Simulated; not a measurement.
# What HF and r²SCAN cost for C2HOSe

C2HOSe has 5 atoms, and is taken here with a charge of −1 and with spin multiplicity 3, which need not be its ground state. A run at the r²SCAN-D4/def2-SVPD level (112 basis functions) took 9.0 s, on 2 threads of an Intel Xeon at 2.5 GHz (Skylake/Cascade Lake). Every run below took under ten seconds.

Neighbour distances: C–O 1.21 Å, C–C 1.23 Å, C–H 1.05 Å. No bond of normal length joins C2HO and Se, which come within 2.58 Å. Single points, computed with an electronic-structure code. Settings: unrestricted. Each run used 2 threads of an Intel Xeon at 2.5 GHz (Skylake/Cascade Lake).

| Method | Basis | Energy (hartree) | Wall time | Notes |
| --- | --- | --- | --- | --- |
| r²SCAN-D4 | def2-SVPD (112 functions) | −2553.03729 | 9.0 s | no search from other starts |
| HF | STO-3G (34 functions) | −2522.49251 | 6.6 s |  |

No cost ratio is given, since the runs differ in settings.

The r²SCAN-D4/def2-SVPD run was launched with `dft run input.yaml --threads 2 --pin off --max-ram 4350MiB --events-out events.jsonl --progress --plain --runs-dir runs`.

Each time is the wall time of a single run on a shared host, where other jobs can slow it. The times of the program are those of a development build of December 2026. Unless noted, its times include a search for a lower state from other starts. Results belong to these settings; their convergence is not shown here.
